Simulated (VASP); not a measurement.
# The cost of calculations on K4ScTl3

The system is a crystal of composition K4ScTl3. A run at the r²SCAN level (8 atoms, 6×6×4 k mesh) finished in 34 min in VASP, with 1 MPI rank on an AMD EPYC (Zen 5).

Cell: 8 atoms, space group P6/mmm, edges of 6.453, 6.453 and 10.855 Å, angles of 90°, 90° and 120°, 48.93 Å³ per atom. Single points with forces and stress, computed with VASP 6.6.1. Settings: a 6×6×4 k mesh; no spin polarisation.

| Method | Basis | Gap (eV) | Pressure (GPa) | Largest force (eV/Å) | Wall time | Hardware | Notes |
| --- | --- | --- | --- | --- | --- | --- | --- |
| PBE | PAW (K_sv, Sc_sv, Tl_d), 500 eV | none | 0.0 | 0.002 | 7.9 min | 1 MPI rank, Intel Xeon |  |
| r²SCAN | PAW (K_sv, Sc_sv, Tl_d), 550 eV | none | −0.6 | 0.083 | 34 min | 1 MPI rank, AMD EPYC (Zen 5) | also fields on a grid |

No cost ratio is given, since the runs differ in hardware and settings. The time of r²SCAN includes a first step with PBE, which took 7.9 min.

Each step of the r²SCAN run was launched with `mpirun -np 1 vasp_std > vasp.out`.

Each time is the wall time of a single run on a shared host, where other jobs can slow it. The results hold for the settings shown, and need not be converged.
